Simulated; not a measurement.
What PBE and CCSD(T) cost for C2H6Cl

C2H6Cl has 9 atoms, and is taken here as neutral and with spin multiplicity 2. A run at the CCSD(T)/def2-TZVPP level (188 basis functions) finished in 82 s, on 4 threads of an Arm Neoverse V2. Every run below took under five minutes.

Neighbour distances: C–C 1.48 Å, Cl–H 1.28 Å, C–H 1.08 to 1.10 Å. No bond of normal length joins HCl and C2H5, which come within 3.41 Å. The geometry need not be a minimum. Single points, computed with an electronic-structure code. Settings: unrestricted. Each run used 4 threads of an Arm Neoverse V2.

Method     Basis                       Energy (hartree)  Correlation energy (hartree)  Wall time  Notes
BLYP-D4    def2-TZVPP (188 functions)  −539.95886        –                             1.6 s
PBE-D4     def2-TZVPP (188 functions)  −539.69804        –                             1.6 s
B97M-V     def2-TZVPP (188 functions)  −539.88523        –                             7.0 s
r²SCAN-D4  def2-TZVPP (188 functions)  −539.92402        –                             3.1 s
HF         STO-3G (25 functions)       −532.79576        –                             0.10 s
B3LYP-D4   def2-TZVPP (188 functions)  −540.03656        –                             1.9 s
PBE0-D4    def2-TZVPP (188 functions)  −539.75328        –                             1.9 s
ωB97M-V    def2-TZVPP (188 functions)  −539.91917        –                             6.0 s
PBE-QIDH   def2-TZVPP (188 functions)  −539.65550        –                             2.7 s      7 frozen orbitals
MP2        def2-QZVPP (364 functions)  −539.32237        −0.57743                      9.5 s      7 frozen orbitals
RPA@PBE    def2-TZVPP (188 functions)  −539.63631        −0.93836                      4.0 s      7 frozen orbitals
CCSD(T)    def2-TZVPP (188 functions)  −539.33620        −0.60826                      82 s       7 frozen orbitals

No ratio to PBE-D4/def2-TZVPP is drawn for the higher levels, because of different settings or searches for a lower state.

The CCSD(T)/def2-TZVPP run was launched with:
    dft run in.yaml --threads 4 --pin off --events-out ev --progress --plain --max-ram 9574MiB

Times are wall-clock times, each measured once on a host shared with other jobs, which makes it rough. The times of the program are those of a development build of December 2026. Unless noted, its times include a search for a lower state from other starts. The results hold for the settings shown, and need not be converged.
